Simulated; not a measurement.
# What PBE and CCSD(T) cost for CHClFGeN

CHClFGeN has 6 atoms, and is taken here with a charge of −1 and with spin multiplicity 2. A run at the CCSD(T)/def2-SVP level (97 basis functions) finished in 51 s, on 1 thread of an Arm Neoverse V2. Every run below took under a minute.

Neighbour distances include: Ge–Cl 2.45 Å, Ge–F 1.78 Å, Ge–C 2.09 Å, C–N 1.17 Å. Single points, run with an electronic-structure code. Settings: def2-SVP (97 functions); unrestricted. Each run used 1 thread of an Arm Neoverse V2.

| Method | Energy (hartree) | Correlation energy (hartree) | Wall time | Notes |
| --- | --- | --- | --- | --- |
| PBE | −2729.33244 | – | 3.3 s |  |
| r²SCAN | −2729.91493 | – | 9.9 s |  |
| HF | −2726.72716 | – | 4.8 s |  |
| B3LYP | −2730.09741 | – | 5.4 s |  |
| ωB97M-V | −2729.85131 | – | 23 s |  |
| MP2 | −2727.53924 | −0.81208 | 4.8 s | 17 frozen orbitals |
| CCSD(T) | −2727.58178 | −0.85462 | 51 s | 17 frozen orbitals |

No ratio to PBE is drawn for the higher levels, because of different settings or searches for a lower state. MP2 gives 95 % of the correlation energy of CCSD(T).

The CCSD(T) run was launched with `dft run in.yaml --threads 1 --pin off --max-ram 3480MiB --events-out events.jsonl --progress --plain --runs-dir runs`.

Each time is the wall time of a single run on a host shared with other jobs, which makes it rough. The program was a development build of December 2026, and later builds may differ in speed. Unless noted, its times include a search for a lower state from other starts. Results belong to these settings; their convergence is not shown here.
